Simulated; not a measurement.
BSiH4O2F: results and run times by method

BSiH4O2F (SMILES BO[SiH](O)F) has 9 atoms, and is taken here as neutral and with spin multiplicity 1. A run at the CCSD(T)/def2-TZVPP level (222 basis functions) finished in 2.2 min, on 2 threads of an Arm Neoverse V2. Every run below took under five minutes.

Neighbour distances include: Si–F 1.59 Å, Si–O 1.62 to 1.63 Å, B–O 1.35 Å, Si–H 1.47 Å. Single points, computed with an electronic-structure code. Hardware for each run: 2 threads of an Arm Neoverse V2.

Method     Basis                       Energy (hartree)  Correlation energy (hartree)  HOMO–LUMO gap (eV)  Dipole (D)  Wall time  Notes
LDA        def2-TZVPP (222 functions)  −564.19843        –                             5.14                –           1.4 s
BLYP-D4    def2-TZVPP (222 functions)  −567.33663        –                             5.45                –           2.5 s
B97M-V     def2-TZVPP (222 functions)  −567.22739        –                             6.09                –           11 s
r²SCAN-D4  def2-TZVPP (222 functions)  −567.21709        –                             6.13                1.91        5.5 s      also forces
HSE06-D4   def2-TZVPP (222 functions)  −566.93873        –                             7.10                –           3.3 s
LC-ωPBE    def2-TZVPP (222 functions)  −567.11789        –                             13.04               –           2.7 s
PBE0-D4    def2-TZVPP (222 functions)  −566.95822        –                             7.89                –           3.0 s
B2PLYP     def2-TZVPP (222 functions)  −567.08573        –                             –                   –           6.0 s      9 frozen orbitals
MP2        def2-QZVPP (418 functions)  −566.50841        −1.01664                      –                   –           20 s       9 frozen orbitals
RPA@PBE    def2-TZVPP (222 functions)  −566.88305        −1.47735                      –                   –           6.0 s      9 frozen orbitals
CCSD(T)    def2-TZVPP (222 functions)  −566.46007        −0.99216                      –                   –           2.2 min    9 frozen orbitals

At the same numerical settings on the same kind of machine, B2PLYP/def2-TZVPP took about 4.3 times as long as LDA/def2-TZVPP, RPA@PBE/def2-TZVPP about 4.3 times and CCSD(T)/def2-TZVPP about 95 times. No ratio to LDA/def2-TZVPP is drawn for r²SCAN-D4/def2-TZVPP or MP2/def2-QZVPP, since the runs differ in settings.

The CCSD(T)/def2-TZVPP run was launched with:
    dft run in.yaml --threads 2 --pin off --events-out ev --progress --plain --max-ram 4352MiB

Times are wall-clock times, each measured once on a host shared with other jobs, which makes it rough. The program was a development build of December 2026, and later builds may differ in speed. Unless noted, its times include a search for a lower state from other starts. Results belong to these settings; their convergence is not shown here.
